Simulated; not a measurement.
# Timings for B4N3: PBE, PBE0 and more

B4N3 has 7 atoms, and is taken here with a charge of −1 and with spin multiplicity 1. A run at the PBE0-D4/def2-TZVPD level (259 basis functions) finished in 1.6 s, on 4 threads of an AMD EPYC 9R45 (Zen 5).

Neighbour distances: B–N 1.35 to 1.39 Å, B–B 1.60 to 1.97 Å. Single points, computed with an electronic-structure code. Settings: def2-TZVPD (259 functions); no search from other starts. Each one ran with 4 threads of an AMD EPYC 9R45 (Zen 5).

| Method | Energy (hartree) | HOMO–LUMO gap (eV) | Wall time | Notes |
| --- | --- | --- | --- | --- |
| PBE-D4 | −263.50160 | 1.02 | 1.1 s | started from an earlier run |
| PBE0-D4 | −263.50433 | 2.72 | 1.6 s |  |
| ωB97M-V | −263.75335 | 5.33 | 4.5 s | started from an earlier run |

No ratio to PBE-D4 is drawn for PBE0-D4 or ωB97M-V, because of different settings or a start from an earlier run. The highest filled level lies above zero in at least one run, where the extra charge is then held only by the finite basis.

The PBE0-D4 run was launched with `dft run in.yaml --threads 4 --pin off --events-out ev --progress --plain --max-ram 4787MiB`.

Times are wall-clock times, each measured once on a shared host, where other jobs can slow it. The times of the program are those of a development build of December 2026. The results hold for the settings shown, and need not be converged.
